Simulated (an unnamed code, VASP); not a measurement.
How long does r²SCAN take for CuI3?

The system is a crystal of composition CuI3. A run at the r²SCAN+U level (4 atoms, 4×4×4 k mesh) needed 8.1 min in VASP, with 1 MPI rank on an AMD EPYC (Zen 5).

Starting cell: 4 atoms, space group Pm-3m, edges of 5.212 Å, angles of 90°, 35.40 Å³ per atom. Relaxation of cell and atoms, computed with the unnamed code. Further output: populations. Settings: plane waves to 420 eV with PAW; a 3×3×3 k mesh; spin-polarised; PBE. Result: relaxed volume 32.37 Å³/atom, no gap.

Another cell: 4 atoms, space group Pm-3m, edges of 5.516 Å, angles of 90°, 41.96 Å³ per atom. Single point with populations, run with VASP 6.6.1. Settings: plane waves to 660 eV with PAW (Cu, I); a 4×4×4 k mesh; spin-polarised. r²SCAN+U (U = 2.5 eV on Cu) took 8.1 min with 1 MPI rank on an AMD EPYC (Zen 5). Result: no gap, pressure −0.9 GPa, net moment 1.28 μB.

The time of r²SCAN+U includes a first step with PBE, which took 3.0 min.

Each step of the r²SCAN+U run was launched with:
    mpirun -np 1 vasp_std > vasp.out

Each time is the wall time of a single run on a shared host, where other jobs can slow it. The unnamed code was a development build of December 2026. Some runs may not have reached the lowest state. Results belong to these settings; their convergence is not shown here.
